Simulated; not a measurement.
# The cost of calculations on CHBMgS

CHBMgS (SMILES [BH-]1=[C+][Mg][S]1) has 5 atoms, and is taken here as neutral and with spin multiplicity 1. A run at the r²SCAN-D4/def2-SVP level (69 basis functions) took 4.8 s, on 1 thread of an Arm Neoverse V1. Every run below took under ten seconds.

Neighbour distances include: Mg–S 2.37 Å, B–S 1.83 Å, Mg–C 2.00 Å, B–C 1.42 Å. Single points, computed with an electronic-structure code. Each one ran with 1 thread of an Arm Neoverse V1.
- r²SCAN-D4 (def2-SVP, 69 functions; no search from other starts): 4.8 s; energy −661.37484 hartree
- HF (STO-3G, 29 functions): 0.16 s; energy −652.50166 hartree

No ratio is drawn from the two times, since the runs differ in settings.

The r²SCAN-D4/def2-SVP run was launched with `dft run input.yaml --threads 1 --pin off --max-ram 2610MiB --events-out events.jsonl --progress --plain --runs-dir runs`.

Times are wall-clock times, each measured once on a host shared with other jobs, which makes it rough. The times of the program are those of a development build of December 2026. Unless noted, its times include a search for a lower state from other starts. The results hold for the settings shown, and need not be converged.
